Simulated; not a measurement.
# BGeH3O2 at 2 levels of theory: results, times and hardware

BGeH3O2 (SMILES [BH2-]=[OH+].[O+]#[Ge-]) has 7 atoms, and is taken here as neutral and with spin multiplicity 1. A run at the r²SCAN-D4/def2-SVP level (89 basis functions) needed 0.93 s, on 2 threads of an Intel Xeon Platinum 8488C (Sapphire Rapids). Every run below took under ten seconds.

Neighbour distances: Ge–O 1.59 Å, B–O 1.33 Å, O–H 0.96 Å, B–H 1.17 to 1.18 Å. No bond of normal length joins BH3O and GeO, which come within 2.52 Å. Single points, computed with an electronic-structure code. Hardware for each run: 2 threads of an Intel Xeon Platinum 8488C (Sapphire Rapids).
- r²SCAN-D4 (def2-SVP, 89 functions; no search from other starts): 0.93 s; energy −2253.63554 hartree, HOMO–LUMO gap 4.69 eV
- HF (STO-3G, 36 functions): 0.16 s; energy −2225.54403 hartree

No cost ratio is given, since the runs differ in settings.

The r²SCAN-D4/def2-SVP run was launched with `dft run input.yaml --threads 2 --pin off --max-ram 4350MiB --events-out events.jsonl --progress --plain --runs-dir runs`.

Times are wall-clock times, each measured once on a shared host, where other jobs can slow it. The times of the program are those of a development build of December 2026. Unless noted, its times include a search for a lower state from other starts. Results belong to these settings; their convergence is not shown here.
